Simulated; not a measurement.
# The cost of calculations on C6H3N3O

C6H3N3O (SMILES N#Cc1cncnc1C=O) has 13 atoms, and is taken here as neutral and with spin multiplicity 1. A run at the CCSD(T)/def2-SVP level (155 basis functions) needed 2.2 min, on 2 threads of an Arm Neoverse V1. Every run below took under five minutes.

Neighbour distances: C–O 1.20 Å, C–N 1.16 to 1.33 Å, C–C 1.41 to 1.50 Å, C–H 1.10 to 1.12 Å. Single points, run with an electronic-structure code. Each run used 2 threads of an Arm Neoverse V1.
- MP2 (def2-TZVPP, 352 functions; 10 frozen orbitals): 31 s; energy −469.01863 hartree, correlation energy −1.70939 hartree
- CCSD(T) (def2-SVP, 155 functions; 10 frozen orbitals): 2.2 min; energy −468.26517 hartree, correlation energy −1.49140 hartree

No cost ratio is given, since the runs differ in settings.

Another geometry was used too. Neighbour distances: C–O 1.20 Å, C–N 1.15 to 1.33 Å, C–C 1.40 to 1.49 Å, C–H 1.08 to 1.10 Å. Single point, run with an electronic-structure code. Settings: def2-SVP (155 functions); no search from other starts. r²SCAN-D4 took 4.8 s on 2 threads of an Arm Neoverse V1. Result: energy −469.27123 hartree, HOMO–LUMO gap 2.64 eV.

The CCSD(T)/def2-SVP run was launched with `dft run input.yaml --threads 2 --pin off --max-ram 5220MiB --events-out events.jsonl --progress --plain --runs-dir runs`.

Each time is the wall time of a single run on a shared host, where other jobs can slow it. The times of the program are those of a development build of December 2026. Unless noted, its times include a search for a lower state from other starts. Results belong to these settings; their convergence is not shown here.
